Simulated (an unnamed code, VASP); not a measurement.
# PbIBr at 6 levels of theory: results, times and hardware

The system is a slab of composition PbIBr. A run at the PBE0 level (3 atoms, 6×6×1 k mesh) took 5.8 min in the unnamed code, on 4 threads of an Arm Neoverse V2.

Cell: 3 atoms, edges of 4.538, 4.538 and 30.497 Å, angles of 90°, 90° and 120°. Single points with forces, stress and bands on a path, run with the unnamed code. Settings: a 6×6×1 k mesh; no spin polarisation. Hardware for each run: 4 threads of an Arm Neoverse V2.

| Method | Basis | Gap (eV) | Largest force (eV/Å) | Wall time |
| --- | --- | --- | --- | --- |
| PBE | PAW, 420 eV | 2.71 | 0.095 | 6.5 s |
| r²SCAN | PAW, 500 eV | 3.13 | 0.001 | 9.6 s |
| PBE0 | PAW, 420 eV | 4.18 | 0.037 | 5.8 min |
| r²SCAN0 | PAW, 500 eV | 4.44 | 0.079 | 7.2 min |
| r²SCANh | PAW, 500 eV | 3.65 | 0.033 | 6.3 min |

With matching settings and hardware, r²SCANh took about 39 times as long as r²SCAN. No ratio to r²SCAN is drawn for PBE0, since the runs differ in settings. The gap is 1.47 eV wider with PBE0 than with PBE.

The cell is the same as above. Single points with forces and stress, run with VASP 6.6.1. Settings: a 6×6×1 k mesh; no spin polarisation. Hardware for each run: 1 MPI rank on an Intel Xeon.

| Method | Basis | Gap (eV) | Largest force (eV/Å) | Notes |
| --- | --- | --- | --- | --- |
| PBE | PAW (Br, I, Pb_d), 400 eV | 2.71 | 0.096 |  |
| r²SCAN | PAW (Br, I, Pb_d), 440 eV | 3.13 | 0.003 | also fields on a grid |
| PBE0 | PAW (Br, I, Pb_d), 400 eV | 4.18 | 0.041 |  |

The gap is 1.47 eV wider with PBE0 than with PBE. r²SCAN and PBE0 include a first step with PBE.

Another structure of this composition, at the start: 3 atoms, edges of 4.577, 4.577 and 30.497 Å, angles of 90°, 90° and 120°. Relaxations of the atoms and part of the cell, computed with the unnamed code. Settings: a 6×6×1 k mesh; no spin polarisation. Each one ran with 4 threads of an Arm Neoverse V1.

| Method | Basis | Gap (eV) | Wall time | Notes |
| --- | --- | --- | --- | --- |
| PBEsol | PAW, 420 eV | 2.64 | 14 s |  |
| r²SCAN | PAW, 500 eV | 3.13 | 52 s | also fields on a grid |

No cost ratio is given, since the runs differ in settings.

The PBE0 (unnamed code) run was launched with `dft run input.yaml --threads 4 --pin off --max-ram 5529MiB --backend cpu --events-out ev --progress --plain --runs-dir out`.

Times are wall-clock times, each measured once on a shared host, where other jobs can slow it. The times of the unnamed code are those of a development build of December 2026. Gaps lie between the cell's highest filled and lowest empty level on the k mesh. Results belong to these settings; their convergence is not shown here.
